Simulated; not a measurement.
# ZnBH2Cl at 2 levels of theory: results, times and hardware

ZnBH2Cl has 5 atoms, and is taken here as neutral and with spin multiplicity 3, which need not be its ground state. A run at the PBE0/def2-TZVPD level (152 basis functions) finished in 5.4 s, on 2 threads of an Arm Neoverse V2.

Neighbour distances: Zn–B 2.42 Å, B–Cl 1.79 Å, B–H 1.21 Å. Single point, run with an electronic-structure code. Settings: def2-TZVPD (152 functions); unrestricted. PBE0 took 5.4 s on 2 threads of an Arm Neoverse V2. Result: energy −2265.15155 hartree.

Another geometry was used too. Neighbour distances: Zn–B 2.11 Å, B–Cl 1.77 Å, B–H 1.18 Å. Single point, computed with an electronic-structure code. Settings: def2-SVP (73 functions); unrestricted; no search from other starts. r²SCAN-D4 took 1.6 s on 2 threads of an Arm Neoverse V2. Result: energy −2265.08688 hartree.

The PBE0/def2-TZVPD run was launched with `dft run input.yaml --threads 2 --pin off --max-ram 4350MiB --events-out events.jsonl --progress --plain --runs-dir runs`.

Each time is the wall time of a single run on a shared host, where other jobs can slow it. The times of the program are those of a development build of December 2026. Unless noted, its times include a search for a lower state from other starts. Results belong to these settings; their convergence is not shown here.
